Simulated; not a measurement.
# C5H3ClN2O at 3 levels of theory: results, times and hardware

C5H3ClN2O (SMILES O=Cc1cncc(Cl)n1) has 12 atoms, and is taken here as neutral and with spin multiplicity 1. A run at the CCSD(T)/def2-SVP level (145 basis functions) needed 39 s, on 4 threads of an Arm Neoverse V1.

Neighbour distances include: C–Cl 1.74 Å, C–O 1.21 Å, C–N 1.31 to 1.34 Å, C–C 1.40 to 1.49 Å. Single points, run with an electronic-structure code. Hardware for each run: 4 threads of an Arm Neoverse V1.

| Method | Basis | Energy (hartree) | Correlation energy (hartree) | Wall time | Notes |
| --- | --- | --- | --- | --- | --- |
| MP2 | def2-TZVPP (332 functions) | −836.04833 | −1.57449 | 12 s | 13 frozen orbitals |
| CCSD(T) | def2-SVP (145 functions) | −835.24092 | −1.35483 | 39 s | 13 frozen orbitals |

No cost ratio is given, since the runs differ in settings.

Another geometry was used too. Neighbour distances include: C–Cl 1.71 Å, C–O 1.20 Å, C–N 1.31 to 1.33 Å, C–C 1.40 to 1.48 Å. Single point, computed with an electronic-structure code. Settings: def2-SVP (145 functions); no search from other starts. r²SCAN-D4 took 2.0 s on 4 threads of an Arm Neoverse V1. Result: energy −836.58504 hartree.

The CCSD(T)/def2-SVP run was launched with `dft run input.yaml --threads 4 --pin off --max-ram 7830MiB --events-out events.jsonl --progress --plain --runs-dir runs`.

Each time is the wall time of a single run on a host shared with other jobs, which makes it rough. The times of the program are those of a development build of December 2026. Unless noted, its times include a search for a lower state from other starts. The results hold for the settings shown, and need not be converged.
